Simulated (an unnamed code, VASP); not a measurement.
# Cs3WF6: results and run times by method

The system is a crystal of composition Cs3WF6. A run at the r²SCAN level (10 atoms, 6×6×6 k mesh) finished in 15 min in VASP, with 1 MPI rank on an AMD EPYC (Zen 5).

Cell: 10 atoms, space group Fm-3m, edges of 6.225 Å, angles of 60°, 17.06 Å³ per atom. Single point with forces and stress, computed with VASP 6.6.1. Settings: plane waves to 660 eV with PAW (Cs_sv, F, W_sv); a 6×6×6 k mesh; no spin polarisation. r²SCAN took 15 min with 1 MPI rank on an AMD EPYC (Zen 5). Result: no gap, pressure 21.1 GPa, largest force 0.228 eV/Å.

The time of r²SCAN includes a first step with PBE, which took 3.1 min.

Another cell: 10 atoms, space group Fm-3m, edges of 6.616 Å, angles of 60°, 20.48 Å³ per atom. Single point with forces, stress and fields on a grid, run with the unnamed code. Settings: plane waves to 420 eV with PAW; a 4×4×4 k mesh; no spin polarisation; PBE. Result: no gap, pressure 12.7 GPa, largest force 3.260 eV/Å.

The forces show that the atoms are well away from equilibrium.

Each step of the r²SCAN run was launched with `mpirun -np 1 vasp_std > vasp.out`.

Times are wall-clock times, each measured once on a shared host, where other jobs can slow it. The unnamed code was a development build of December 2026. Results belong to these settings; their convergence is not shown here.
